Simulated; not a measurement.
# C3H6N2 at 8 levels of theory: results, times and hardware

C3H6N2 (SMILES C#CNCN) has 11 atoms, and is taken here as neutral and with spin multiplicity 1. A run at the CCSD(T)/def2-TZVPP level (239 basis functions) finished in 1.9 min, on 4 threads of an Arm Neoverse V2. Every run below took under five minutes.

Neighbour distances: C–N 1.34 to 1.47 Å, C–C 1.20 Å, N–H 1.01 Å, C–H 1.06 to 1.10 Å. Single points, computed with an electronic-structure code. Each run used 4 threads of an Arm Neoverse V2.

| Method | Basis | Energy (hartree) | Correlation energy (hartree) | HOMO–LUMO gap (eV) | Dipole (D) | Wall time | Notes |
| --- | --- | --- | --- | --- | --- | --- | --- |
| PBE-D4 | def2-TZVPP (239 functions) | −227.15720 | – | 4.89 | 1.92 | 2.0 s | also forces |
| r²SCAN-D4 | def2-TZVPP (239 functions) | −227.30263 | – | 5.70 | 1.93 | 3.8 s | also forces |
| B3LYP-D4 | def2-TZVPP (239 functions) | −227.45518 | – | 6.42 | 1.83 | 3.5 s | also forces |
| PBE0-D4 | def2-TZVPP (239 functions) | −227.17105 | – | 6.98 | – | 2.0 s |  |
| ωB97X-V | def2-TZVPP (239 functions) | −227.36466 | – | 11.20 | – | 5.5 s |  |
| B2PLYP | def2-TZVPP (239 functions) | −227.24643 | – | – | – | 4.4 s | 5 frozen orbitals |
| MP2 | def2-QZVPP (465 functions) | −226.96685 | −0.95535 | – | – | 19 s | 5 frozen orbitals |
| CCSD(T) | def2-TZVPP (239 functions) | −226.96513 | −0.96400 | – | – | 1.9 min | 5 frozen orbitals |

On like hardware and at like settings, r²SCAN-D4/def2-TZVPP took about 1.9 times as long as PBE-D4/def2-TZVPP, and B3LYP-D4/def2-TZVPP about 1.8 times. No ratio to PBE-D4/def2-TZVPP is drawn for the other higher levels, since the runs differ in settings.

The CCSD(T)/def2-TZVPP run was launched with `dft run in.yaml --threads 4 --pin off --events-out ev --progress --plain --max-ram 10444MiB`.

Times are wall-clock times, each measured once on a host shared with other jobs, which makes it rough. The program was a development build of December 2026, and later builds may differ in speed. Unless noted, its times include a search for a lower state from other starts. Results belong to these settings; their convergence is not shown here.
